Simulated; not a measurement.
# Timings for CH2BClO: PBE, CCSD(T) and more

CH2BClO has 6 atoms, and is taken here as neutral and with spin multiplicity 1. A run at the CCSD(T)/def2-TZVPP level (163 basis functions) needed 12 s, on 4 threads of a virtual AMD Turin. Every run below took under a minute.

Neighbour distances include: B–Cl 1.72 Å, C–O 1.52 Å, B–O 1.32 Å, B–C 1.50 Å. The geometry need not be a minimum. Single points, computed with an electronic-structure code. Hardware for each run: 4 threads of a virtual AMD Turin.

| Method | Basis | Energy (hartree) | Correlation energy (hartree) | HOMO–LUMO gap (eV) | Wall time | Notes |
| --- | --- | --- | --- | --- | --- | --- |
| BLYP-D4 | def2-TZVPP (163 functions) | −599.65238 | – | – | 1.1 s |  |
| PBE-D4 | def2-TZVPP (163 functions) | −599.33186 | – | – | 1.0 s |  |
| B97M-V | def2-TZVPP (163 functions) | −599.55701 | – | – | 2.9 s |  |
| r²SCAN-D4 | def2-TZVPP (163 functions) | −599.57840 | – | – | 1.9 s |  |
| B3LYP-D4 | def2-TZVPP (163 functions) | −599.70928 | – | – | 1.3 s |  |
| PBE0-D4 | def2-TZVPP (163 functions) | −599.37341 | – | 8.19 | 1.3 s |  |
| ωB97M-V | def2-TZVPP (163 functions) | −599.61444 | – | – | 2.9 s |  |
| PBE-QIDH | def2-TZVPP (163 functions) | −599.26407 | – | – | 2.2 s | 8 frozen orbitals |
| MP2 | def2-QZVPP (301 functions) | −598.92896 | −0.73444 | – | 5.5 s | 8 frozen orbitals |
| RPA@PBE | def2-TZVPP (163 functions) | −599.21722 | −1.08477 | – | 1.7 s | 8 frozen orbitals |
| CCSD(T) | def2-TZVPP (163 functions) | −598.91238 | −0.73684 | – | 12 s | 8 frozen orbitals |

With matching settings and hardware, PBE-QIDH/def2-TZVPP took about 2.2 times as long as PBE-D4/def2-TZVPP, RPA@PBE/def2-TZVPP about 1.7 times and CCSD(T)/def2-TZVPP about 11 times. No ratio to PBE-D4/def2-TZVPP is drawn for MP2/def2-QZVPP, since the runs differ in settings.

The CCSD(T)/def2-TZVPP run was launched with `dft run in.yaml --threads 4 --pin off --events-out ev --progress --plain --max-ram 9574MiB`.

Each time is the wall time of a single run on a host shared with other jobs, which makes it rough. The program was a development build of December 2026, and later builds may differ in speed. Unless noted, its times include a search for a lower state from other starts. Results belong to these settings; their convergence is not shown here.
